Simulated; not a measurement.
# The cost of calculations on CH6O4Si

CH6O4Si (SMILES CO[Si](O)(O)O) has 12 atoms, and is taken here as neutral and with spin multiplicity 1. A run at the CCSD(T)/def2-TZVPP level (281 basis functions) took 6.0 min, on 4 threads of an Arm Neoverse V2.

Neighbour distances: Si–O 1.63 Å, C–O 1.41 Å, O–H 0.96 Å, C–H 1.09 to 1.10 Å. Single points, run with an electronic-structure code. Each run used 4 threads of an Arm Neoverse V2.

| Method | Basis | Energy (hartree) | Correlation energy (hartree) | HOMO–LUMO gap (eV) | Dipole (D) | Wall time | Notes |
| --- | --- | --- | --- | --- | --- | --- | --- |
| LDA | def2-TZVPP (281 functions) | −628.79350 | – | 6.16 | – | 1.4 s |  |
| BLYP-D4 | def2-TZVPP (281 functions) | −632.42057 | – | 6.05 | – | 2.2 s |  |
| B97M-V | def2-TZVPP (281 functions) | −632.31148 | – | 6.91 | – | 11 s |  |
| r²SCAN-D4 | def2-TZVPP (281 functions) | −632.28642 | – | 7.22 | 0.25 | 5.5 s | also forces |
| CAM-B3LYP-D4 | def2-TZVPP (281 functions) | −632.38375 | – | 10.96 | – | 3.8 s |  |
| HSE06-D4 | def2-TZVPP (281 functions) | −631.96947 | – | 7.94 | – | 3.6 s |  |
| PBE0-D4 | def2-TZVPP (281 functions) | −631.99210 | – | 8.72 | – | 3.4 s |  |
| PBE-QIDH | def2-TZVPP (281 functions) | −631.86425 | – | – | – | 6.5 s | 10 frozen orbitals |
| MP2 | def2-QZVPP (535 functions) | −631.50308 | −1.34299 | – | – | 27 s | 10 frozen orbitals |
| RPA@PBE | def2-TZVPP (281 functions) | −631.98586 | −1.92374 | – | – | 6.5 s | 10 frozen orbitals |
| CCSD(T) | def2-TZVPP (281 functions) | −631.44441 | −1.31111 | – | – | 6.0 min | 10 frozen orbitals |

At the same numerical settings on the same kind of machine, PBE-QIDH/def2-TZVPP took about 4.8 times as long as LDA/def2-TZVPP, RPA@PBE/def2-TZVPP about 4.8 times and CCSD(T)/def2-TZVPP about 270 times. No ratio to LDA/def2-TZVPP is drawn for r²SCAN-D4/def2-TZVPP or MP2/def2-QZVPP, since the runs differ in settings.

The CCSD(T)/def2-TZVPP run was launched with `dft run in.yaml --threads 4 --pin off --events-out ev --progress --plain --max-ram 10444MiB`.

Each time is the wall time of a single run on a shared host, where other jobs can slow it. The times of the program are those of a development build of December 2026. Unless noted, its times include a search for a lower state from other starts. The results hold for the settings shown, and need not be converged.
